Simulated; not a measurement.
# How long does CCSD(T) take for C4H7FO?

C4H7FO (SMILES COC(C)=CF) has 13 atoms, and is taken here as neutral and with spin multiplicity 1. A run at the CCSD(T)/def2-TZVPP level (284 basis functions) finished in 4.0 min, on 4 threads of an Intel Xeon Platinum 8259CL (Cascade Lake).

Neighbour distances: C–F 1.35 Å, C–O 1.35 to 1.42 Å, C–C 1.33 to 1.49 Å, C–H 1.08 to 1.09 Å. Single points, computed with an electronic-structure code. Hardware for each run: 4 threads of an Intel Xeon Platinum 8259CL (Cascade Lake).

| Method | Basis | Energy (hartree) | Correlation energy (hartree) | HOMO–LUMO gap (eV) | Dipole (D) | Wall time | Notes |
| --- | --- | --- | --- | --- | --- | --- | --- |
| PBE-D4 | def2-TZVPP (284 functions) | −331.42112 | – | 5.21 | 0.61 | 3.2 s | also forces |
| r²SCAN-D4 | def2-TZVPP (284 functions) | −331.62564 | – | 5.69 | 0.67 | 4.5 s | also forces |
| B3LYP-D4 | def2-TZVPP (284 functions) | −331.82048 | – | 7.02 | 0.67 | 5.5 s | also forces |
| PBE0-D4 | def2-TZVPP (284 functions) | −331.43780 | – | 7.50 | – | 3.3 s |  |
| ωB97X-V | def2-TZVPP (284 functions) | −331.69414 | – | 11.97 | – | 8.0 s |  |
| B2PLYP | def2-TZVPP (284 functions) | −331.55013 | – | – | – | 7.0 s | 6 frozen orbitals |
| MP2 | def2-QZVPP (552 functions) | −331.18975 | −1.23523 | – | – | 31 s | 6 frozen orbitals |
| CCSD(T) | def2-TZVPP (284 functions) | −331.17340 | −1.23399 | – | – | 4.0 min | 6 frozen orbitals |

With matching settings and hardware, r²SCAN-D4/def2-TZVPP took about 1.4 times as long as PBE-D4/def2-TZVPP, and B3LYP-D4/def2-TZVPP about 1.7 times. No ratio to PBE-D4/def2-TZVPP is drawn for the other higher levels, since the runs differ in settings.

The CCSD(T)/def2-TZVPP run was launched with `dft run in.yaml --threads 4 --pin off --events-out ev --progress --plain --max-ram 10444MiB`.

Times are wall-clock times, each measured once on a host shared with other jobs, which makes it rough. The program was a development build of December 2026, and later builds may differ in speed. Unless noted, its times include a search for a lower state from other starts. The results hold for the settings shown, and need not be converged.
